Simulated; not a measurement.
Timings for Sn2Se: PBE, CCSD(T) and more

Sn2Se has 3 atoms, and is taken here with a charge of +1 and with spin multiplicity 2. A run at the CCSD(T)/def2-SVP level (84 basis functions) needed 5.0 s, on 4 threads of an Arm Neoverse V2, building on an earlier run. Every run below took under ten seconds.

Neighbour distances: Sn–Sn 3.17 Å, Sn–Se 2.54 Å. Single points, computed with an electronic-structure code. Settings: unrestricted; no search from other starts; core potential; started from an earlier run. Hardware for each run: 4 threads of an Arm Neoverse V2.

Method      Basis                      Energy (hartree)  Correlation energy (hartree)  Wall time  Notes
BLYP-D4     def2-TZVP (148 functions)  −2829.96262       –                             2.5 s
PBE-D4      def2-TZVP (148 functions)  −2829.64959       –                             2.1 s
r²SCAN-D4   def2-TZVP (148 functions)  −2830.14722       –                             5.5 s
HF          def2-TZVP (148 functions)  −2826.41405       –                             2.4 s
PBE0-D4     def2-TZVP (148 functions)  −2829.73083       –                             4.4 s      also forces
r²SCANh-D4  def2-TZVP (148 functions)  −2830.11951       –                             6.5 s
ωB97X-V     def2-TZVP (148 functions)  −2829.71722       –                             9.5 s
PBE-QIDH    def2-TZVP (148 functions)  −2829.00246       –                             6.0 s      17 frozen orbitals
MP2         def2-TZVP (148 functions)  −2827.25221       −0.83817                      3.3 s      17 frozen orbitals
RPA@PBE     def2-TZVP (148 functions)  −2827.52834       −1.16535                      4.7 s      17 frozen orbitals
CCSD(T)     def2-SVP (84 functions)    −2826.51923       −0.41829                      5.0 s      17 frozen orbitals

No ratio to PBE-D4/def2-TZVP is drawn for the higher levels, because of different settings or a start from an earlier run.

The CCSD(T)/def2-SVP run was launched with:
    dft run in.yaml --threads 4 --pin off --events-out ev --progress --plain --max-ram 3916MiB

Each time is the wall time of a single run on a host shared with other jobs, which makes it rough. The times of the program are those of a development build of December 2026. The results hold for the settings shown, and need not be converged.
